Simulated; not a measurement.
# The cost of calculations on Ge5Si3O16

The system is a periodic cell of composition Ge5Si3O16. A run at the HSE06 level (72 atoms, 1×1×1 shifted k mesh) took 54 s, on one NVIDIA H100 GPU and 2 threads of an AMD EPYC 7R13 (Zen 3).

Cell: 72 atoms, space group P1, edges of 9.939, 9.961 and 11.152 Å, angles of 90°, 90° and 120°, 13.28 Å³ per atom. Single point with forces, populations and analysis of states, computed with an electronic-structure code. Settings: plane waves to 420 eV with PAW; a 1×1×1 shifted k mesh; no spin polarisation; symmetry off. HSE06 took 54 s on one NVIDIA H100 GPU and 2 threads of an AMD EPYC 7R13 (Zen 3). Result: gap 6.61 eV, largest force 0.431 eV/Å.

Starting cell: 72 atoms, space group P1, edges of 9.951, 9.951 and 11.191 Å, angles of 90°, 90° and 120°, 13.33 Å³ per atom. Relaxation of the atoms and part of the cell, computed with an electronic-structure code. Further output: populations. Settings: plane waves to 420 eV with PAW; a 1×1×1 shifted k mesh; no spin polarisation; symmetry off. PBEsol took 30 s on one NVIDIA H100 GPU and 2 threads of an AMD EPYC 7R13 (Zen 3). Result: relaxed volume 13.28 Å³/atom, gap 4.59 eV.

The HSE06 run was launched with `dft run in.yaml --threads 2 --pin off --max-ram 20900MiB --runs-dir r --events-out ev --progress --plain --backend cuda --devices 0, --max-vram 18GiB`.

Each time is the wall time of a single run on a host shared with other jobs, which makes it rough. Other jobs may have used the GPU too. The program was a development build of December 2026, and later builds may differ in speed. Gaps are read on the k mesh, which can miss the band edges. The 1×1×1 mesh is coarse, and a denser one would cost more. Results belong to these settings; their convergence is not shown here.
